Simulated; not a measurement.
# How long does PBE0 take for TcNH2O3?

TcNH2O3 has 7 atoms, and is taken here as neutral and with spin multiplicity 3, which need not be its ground state. A run at the PBE0-D4/def2-TZVP level (176 basis functions) needed 11 s, on 4 threads of an Arm Neoverse V2. Every run below took under a minute.

Neighbour distances: Tc–O 1.69 to 1.70 Å, Tc–N 1.91 Å, N–H 1.02 Å. Single points, computed with an electronic-structure code. Settings: def2-TZVP (176 functions); unrestricted; no search from other starts; core potential. Each run used 4 threads of an Arm Neoverse V2.
- PBE-D4 (started from an earlier run): 8.0 s; energy −362.33044 hartree
- r²SCAN-D4 (started from an earlier run): 16 s; energy −362.47281 hartree
- PBE0-D4: 11 s; energy −362.21837 hartree

No ratio to PBE-D4 is drawn for r²SCAN-D4 or PBE0-D4, because of different settings or a start from an earlier run.

The PBE0-D4 run was launched with `dft run in.yaml --threads 4 --pin off --events-out ev --progress --plain --max-ram 3916MiB`.

Times are wall-clock times, each measured once on a host shared with other jobs, which makes it rough. The times of the program are those of a development build of December 2026. Results belong to these settings; their convergence is not shown here.
